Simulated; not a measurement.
# The cost of calculations on C8H16N2O

C8H16N2O has 27 atoms, and is taken here as neutral and with spin multiplicity 3, which need not be its ground state. A run at the PBE0-D4/def2-TZVP level (437 basis functions) took 32 s, on 4 threads of an AMD EPYC 7R43 (Zen 3).

Neighbour distances include: C–O 1.46 Å, C–N 1.34 to 1.48 Å, C–C 1.49 to 1.53 Å, O–H 0.98 Å. Single points, computed with an electronic-structure code. Settings: def2-TZVP (437 functions); unrestricted; no search from other starts. Hardware for each run: 4 threads of an AMD EPYC 7R43 (Zen 3).

| Method | Energy (hartree) | Wall time | Notes |
| --- | --- | --- | --- |
| PBE-D4 | −498.64609 | 15 s | started from an earlier run |
| PBE0-D4 | −498.69324 | 32 s |  |

No ratio is drawn from the two times, since the runs differ in settings.

The PBE0-D4 run was launched with `dft run in.yaml --threads 4 --pin off --events-out ev --progress --plain --max-ram 6963MiB`.

Times are wall-clock times, each measured once on a host shared with other jobs, which makes it rough. The times of the program are those of a development build of December 2026. The results hold for the settings shown, and need not be converged.
